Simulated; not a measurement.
# Timings for Cs2ScCd2: PBE and r²SCAN

The system is a crystal of composition Cs2ScCd2. A run at the r²SCAN level (10 atoms, 6×6×2 k mesh) needed 96 s, on 1 thread of an Intel Xeon Platinum 8488C (Sapphire Rapids). Every run below took under five minutes.

Cell: 10 atoms, space group P4/nmm, edges of 5.261, 5.261 and 18.897 Å, angles of 90°, 52.30 Å³ per atom. Single points with forces and stress, run with an electronic-structure code. Settings: no spin polarisation. Hardware for each run: 1 thread of an Intel Xeon Platinum 8488C (Sapphire Rapids).
- PBE (plane waves to 420 eV with PAW; 4×4×2 mesh): 26 s; no gap, pressure 0.0 GPa, largest force 0.019 eV/Å
- r²SCAN (plane waves to 500 eV with PAW; 6×6×2 mesh): 96 s; no gap, pressure −0.4 GPa, largest force 0.161 eV/Å

No cost ratio is given, since the runs differ in settings.

The r²SCAN run was launched with `dft run input.yaml --threads 1 --pin off --max-ram 2560MiB --backend cpu --events-out ev --progress --plain --runs-dir out`.

Times are wall-clock times, each measured once on a host shared with other jobs, which makes it rough. The times of the program are those of a development build of December 2026. Results belong to these settings; their convergence is not shown here.
